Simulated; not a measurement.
# The cost of calculations on CH7AlBO

CH7AlBO has 11 atoms, and is taken here with a charge of +1 and with spin multiplicity 1. A run at the r²SCAN-D4/def2-SVP level (95 basis functions) took 1.7 s, on 2 threads of an Arm Neoverse V1. Every run below took under ten seconds.

Neighbour distances include: Al–O 1.69 Å, Al–B 2.27 Å, C–O 1.43 Å, B–O 1.64 Å. Single points, computed with an electronic-structure code. Hardware for each run: 2 threads of an Arm Neoverse V1.

| Method | Basis | Energy (hartree) | Wall time | Notes |
| --- | --- | --- | --- | --- |
| r²SCAN-D4 | def2-SVP (95 functions) | −384.26436 | 1.7 s | no search from other starts |
| HF | STO-3G (31 functions) | −378.60102 | 0.12 s |  |

No ratio is drawn from the two times, since the runs differ in settings.

The r²SCAN-D4/def2-SVP run was launched with `dft run input.yaml --threads 2 --pin off --max-ram 4350MiB --events-out events.jsonl --progress --plain --runs-dir runs`.

Each time is the wall time of a single run on a shared host, where other jobs can slow it. The times of the program are those of a development build of December 2026. Unless noted, its times include a search for a lower state from other starts. The results hold for the settings shown, and need not be converged.
